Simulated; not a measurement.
# Co12Si24F: results and run times by method

The system is a supercell of composition Co12Si24F. A run at the r²SCAN level (37 atoms, 3×3×2 k mesh) needed 26 s, on one NVIDIA H100 GPU and 2 threads of an AMD EPYC 7R13 (Zen 3). Every run below took under a minute.

Cell: 37 atoms, edges of 7.579, 7.579 and 11.369 Å, angles of 60°, 12.48 Å³ per atom. Single points with forces, computed with an electronic-structure code. Settings: a 3×3×2 k mesh; no spin polarisation. Hardware for each run: one NVIDIA H100 GPU and 2 threads of an AMD EPYC 7R13 (Zen 3).

| Method | Basis | Gap (eV) | Largest force (eV/Å) | Wall time |
| --- | --- | --- | --- | --- |
| LDA | PAW, 420 eV | none | 0.074 | 18 s |
| PBEsol | PAW, 420 eV | none | 0.042 | 26 s |
| r²SCAN | PAW, 500 eV | none | 0.046 | 26 s |

No ratio to LDA is drawn for r²SCAN, since the runs differ in settings.

Times are wall-clock times, each measured once on a shared host, where other jobs can slow it. Other jobs may have used the GPU too. The times of the program are those of a development build of December 2026. The results hold for the settings shown, and need not be converged.
